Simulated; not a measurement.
# BGeSiH2F at 3 levels of theory: results, times and hardware

BGeSiH2F (SMILES F[B]1[SiH2][Ge]1) has 6 atoms, and is taken here as neutral and with spin multiplicity 1. A run at the CCSD(T)/def2-TZVP level (159 basis functions) took 25 s, on 2 threads of an Intel Xeon Platinum 8488C (Sapphire Rapids). Every run below took under a minute.

Neighbour distances include: Ge–Si 2.31 Å, B–Ge 1.96 Å, B–Si 2.35 Å, B–F 1.29 Å. Single points, computed with an electronic-structure code. Hardware for each run: 2 threads of an Intel Xeon Platinum 8488C (Sapphire Rapids).

| Method | Basis | Energy (hartree) | Correlation energy (hartree) | HOMO–LUMO gap (eV) | Dipole (D) | Wall time | Notes |
| --- | --- | --- | --- | --- | --- | --- | --- |
| PBE0 | def2-TZVPD (192 functions) | −2491.92624 | – | 4.25 | 0.28 | 4.5 s | also forces |
| CCSD(T) | def2-TZVP (159 functions) | −2490.36640 | −0.75134 | – | – | 25 s | 16 frozen orbitals |

No ratio is drawn from the two times, since the runs differ in settings.

Another geometry was used too. Neighbour distances include: Ge–Si 2.32 Å, B–Ge 1.89 Å, B–Si 2.06 Å, B–F 1.33 Å. Single point, computed with an electronic-structure code. Settings: def2-SVP (88 functions); no search from other starts. r²SCAN-D4 took 1.4 s on 2 threads of an Intel Xeon Platinum 8488C (Sapphire Rapids). Result: energy −2491.83285 hartree.

The CCSD(T)/def2-TZVP run was launched with `dft run input.yaml --threads 2 --pin off --max-ram 4350MiB --events-out events.jsonl --progress --plain --runs-dir runs`.

Times are wall-clock times, each measured once on a host shared with other jobs, which makes it rough. The program was a development build of December 2026, and later builds may differ in speed. Unless noted, its times include a search for a lower state from other starts. The results hold for the settings shown, and need not be converged.
